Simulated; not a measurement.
# C3H10NV at 2 levels of theory: results, times and hardware

C3H10NV has 15 atoms, and is taken here as neutral and with spin multiplicity 1. A run at the CCSD(T)/def2-SVP level (137 basis functions) finished in 2.8 min, on 2 threads of an Intel Xeon 6975P-C (Granite Rapids).

Neighbour distances include: V–N 1.80 Å, V–C 2.00 to 2.76 Å, C–N 1.44 Å, V–H 1.68 Å. Single points, run with an electronic-structure code. Each run used 2 threads of an Intel Xeon 6975P-C (Granite Rapids).

| Method | Basis | Energy (hartree) | Correlation energy (hartree) | Wall time | Notes |
| --- | --- | --- | --- | --- | --- |
| MP2 | def2-TZVPP (328 functions) | −1117.91986 | −1.21783 | 95 s | 9 frozen orbitals |
| CCSD(T) | def2-SVP (137 functions) | −1117.40762 | −1.02799 | 2.8 min | 9 frozen orbitals |

No ratio is drawn from the two times, since the runs differ in settings.

The CCSD(T)/def2-SVP run was launched with `dft run input.yaml --threads 2 --pin off --max-ram 6090MiB --events-out events.jsonl --progress --plain --runs-dir runs`.

Each time is the wall time of a single run on a shared host, where other jobs can slow it. The program was a development build of December 2026, and later builds may differ in speed. Unless noted, its times include a search for a lower state from other starts. The results hold for the settings shown, and need not be converged.
